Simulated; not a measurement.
# C4H9NO2: results and run times by method

C4H9NO2 (SMILES C=NC(OC)OC) has 16 atoms, and is taken here as neutral and with spin multiplicity 1. A run at the r²SCAN-D4/def2-SVP level (143 basis functions) took 1.7 s, on 4 threads of an Arm Neoverse V2.

Neighbour distances: C–O 1.39 to 1.41 Å, C–N 1.25 to 1.43 Å, C–H 1.08 to 1.12 Å. Single points, computed with an electronic-structure code. Each run used 4 threads of an Arm Neoverse V2.

| Method | Basis | Energy (hartree) | Wall time | Notes |
| --- | --- | --- | --- | --- |
| r²SCAN-D4 | def2-SVP (143 functions) | −362.51085 | 1.7 s | no search from other starts |
| HF | STO-3G (44 functions) | −356.23591 | 0.16 s |  |

No ratio is drawn from the two times, since the runs differ in settings.

The r²SCAN-D4/def2-SVP run was launched with `dft run input.yaml --threads 4 --pin off --max-ram 7830MiB --events-out events.jsonl --progress --plain --runs-dir runs`.

Times are wall-clock times, each measured once on a host shared with other jobs, which makes it rough. The times of the program are those of a development build of December 2026. Unless noted, its times include a search for a lower state from other starts. The results hold for the settings shown, and need not be converged.
